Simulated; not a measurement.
Ti7SnO15: results and run times by method

The system is a supercell of composition Ti7SnO15. A run at the HSE06 level (23 atoms, 1×1×1 shifted k mesh) finished in 20 s, on 8 threads of an Intel Xeon Platinum 8259CL (Cascade Lake). Every run below took under a minute.

Cell: 23 atoms, edges of 6.567, 6.567 and 5.927 Å, angles of 90°, 11.11 Å³ per atom. Single points with forces, computed with an electronic-structure code. Settings: no spin polarisation. Each run used 8 threads of an Intel Xeon Platinum 8259CL (Cascade Lake).

Method  Basis                         k mesh         Gap (eV)  Largest force (eV/Å)  Wall time
PBE     PAW (an earlier set), 420 eV  2×2×2 shifted  1.79      0.252                 3.0 s
r²SCAN  PAW (an earlier set), 500 eV  1×1×1 shifted  2.26      0.381                 3.2 s
HSE06   PAW (an earlier set), 420 eV  1×1×1 shifted  3.24      0.500                 20 s

No ratio to PBE is drawn for r²SCAN or HSE06, since the runs differ in settings.

The HSE06 run was launched with:
    dft run input.yaml --threads 8 --pin off --max-ram 19783MiB --backend cpu --events-out ev --progress --plain --runs-dir out

Each time is the wall time of a single run on a host shared with other jobs, which makes it rough. The times of the program are those of a development build of December 2026. Gaps lie between the cell's highest filled and lowest empty level on the k mesh. The 1×1×1 mesh is coarse, and a denser one would cost more. Results belong to these settings; their convergence is not shown here.
